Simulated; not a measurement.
# LiSiNH5 at 6 levels of theory: results, times and hardware

LiSiNH5 has 8 atoms, and is taken here with a charge of +1 and with spin multiplicity 1. A run at the CCSD(T)/def2-TZVPP level (162 basis functions) finished in 15 s, on 2 threads of an Arm Neoverse V1. Every run below took under a minute.

Neighbour distances: Li–Si 2.82 Å, Li–N 1.97 Å, Si–H 1.56 Å, N–H 1.02 Å. Single points, run with an electronic-structure code. Settings: def2-TZVPP (162 functions). Each run used 2 threads of an Arm Neoverse V1.

| Method | Energy (hartree) | Correlation energy (hartree) | HOMO–LUMO gap (eV) | Wall time | Notes |
| --- | --- | --- | --- | --- | --- |
| PBE-D4 | −354.32228 | – | – | 1.4 s |  |
| r²SCAN-D4 | −354.49737 | – | – | 2.5 s |  |
| B3LYP-D4 | −354.61393 | – | – | 1.9 s |  |
| PBE0-D4 | −354.36011 | – | 4.23 | 1.6 s |  |
| ωB97M-V | −354.50948 | – | – | 6.5 s |  |
| CCSD(T) | −354.00308 | −0.43231 | – | 15 s | 6 frozen orbitals |

With matching settings and hardware, r²SCAN-D4 took about 1.9 times as long as PBE-D4, ωB97M-V about 4.8 times and CCSD(T) about 11 times.

The CCSD(T) run was launched with `dft run in.yaml --threads 2 --pin off --events-out ev --progress --plain --max-ram 4352MiB`.

Each time is the wall time of a single run on a host shared with other jobs, which makes it rough. The times of the program are those of a development build of December 2026. Unless noted, its times include a search for a lower state from other starts. The results hold for the settings shown, and need not be converged.
